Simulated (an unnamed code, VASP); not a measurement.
The cost of calculations on LiCl

The system is a crystal of composition LiCl. A run at the G₀W₀@PBE level (4 atoms, 6×6×2 k mesh) took 19 min in the unnamed code, on 2 threads of an Arm Neoverse V1.

Cell: 4 atoms, space group P6_3mc, edges of 3.894, 3.894 and 6.226 Å, angles of 90°, 90° and 120°, 20.44 Å³ per atom. Single points, computed with the unnamed code. Settings: no spin polarisation.

Method      Basis                                k mesh   Gap (eV)  Pressure (GPa)  Correlation energy (eV/atom)  Wall time  Hardware                                            Notes
PBE         PAW, 420 eV                          12×12×4  6.02      0.7             –                             7.0 s      2 threads, Arm Neoverse V1                          also forces, stress, bands on a path and fields on a grid
r²SCAN      PAW, 500 eV                          12×12×4  6.69      0.0             –                             9.8 s      2 threads, Arm Neoverse V1                          also forces, stress and bands on a path
HSE06       PAW, 420 eV                          6×6×2    7.35      0.2             –                             21 s       4 threads, Arm Neoverse N1                          also forces and stress
HSE06       PAW, 420 eV                          6×6×4    7.35      0.2             –                             79 s       2 threads, Arm Neoverse V1                          also forces, stress, bands on a path and fields on a grid
PBE0        PAW, 420 eV                          6×6×4    8.08      0.2             –                             81 s       2 threads, Arm Neoverse V1                          also forces, stress, bands on a path and fields on a grid
RPA@PBE     norm-conserving potentials, 1034 eV  6×6×2    –         –               −6.816                        10 min     1 × NVIDIA H100 + 2 threads, AMD EPYC 7R13 (Zen 3)  response to 223 eV, extrapolated
G₀W₀@HSE06  PAW, 420 eV                          6×6×2    9.32      –               –                             6.3 min    2 threads, Arm Neoverse V1                          307 empty bands; screening to 140 eV; contour deformation
G₀W₀@LDA    PAW, 420 eV                          6×6×2    8.53      –               –                             3.9 min    2 threads, Arm Neoverse V1                          307 empty bands; screening to 140 eV; contour deformation
G₀W₀@PBE    PAW, 420 eV                          6×6×2    8.83      –               –                             19 min     2 threads, Arm Neoverse V1                          605 empty bands; screening to 220 eV; contour deformation

No ratio to PBE is drawn for the higher levels, since the runs differ in hardware or settings. The 9.32 eV of G₀W₀@HSE06 is a quasiparticle gap; its starting point has 7.35 eV.

Another cell: 4 atoms, space group P6_3mc, edges of 3.894, 3.894 and 6.224 Å, angles of 90°, 90° and 120°, 20.44 Å³ per atom. Single points with forces and stress, run with VASP 6.6.1. Settings: plane waves to 520 eV with PAW (Cl, Li_sv); a 6×6×2 k mesh; no spin polarisation.

Method  Gap (eV)  Notes
PBE     6.03
r²SCAN  6.74
HSE06   7.35
HSE06   7.35      also fields on a grid

From PBE to HSE06 the gap goes from 6.03 to 7.35 eV.

Starting cell: 4 atoms, space group P6_3mc, edges of 3.894, 3.894 and 6.226 Å, angles of 90°, 90° and 120°, 20.44 Å³ per atom. Relaxation of cell and atoms, run with the unnamed code. Further output: fields on a grid. Settings: plane waves to 420 eV with PAW; a 6×6×4 k mesh; no spin polarisation. HSE06 took 2.2 min on 2 threads of an Arm Neoverse V1. Result: relaxed volume 20.59 Å³/atom, gap 7.33 eV.

Starting cell: 4 atoms, space group P6_3mc, edges of 3.925, 3.925 and 6.289 Å, angles of 90°, 90° and 120°, 20.98 Å³ per atom. Relaxations of cell and atoms, run with the unnamed code. Settings: a 12×12×4 k mesh; no spin polarisation. Hardware for each run: 2 threads of an Arm Neoverse V1.

Method  Basis        Relaxed volume (Å³/atom)  Gap (eV)  Wall time
LDA     PAW, 420 eV  18.87                     5.86      15 s
r²SCAN  PAW, 500 eV  20.44                     6.69      23 s

No cost ratio is given, since the runs differ in settings.

The G₀W₀@PBE run was launched with:
    dft run input.yaml --threads 2 --pin off --max-ram 2211MiB --backend cpu --events-out ev --progress --plain --runs-dir out

Times are wall-clock times, each measured once on a host shared with other jobs, which makes it rough. Other jobs may have used the GPU too. The times of the unnamed code are those of a development build of December 2026. Gaps are read on the k mesh, which can miss the band edges. Results belong to these settings; their convergence is not shown here.
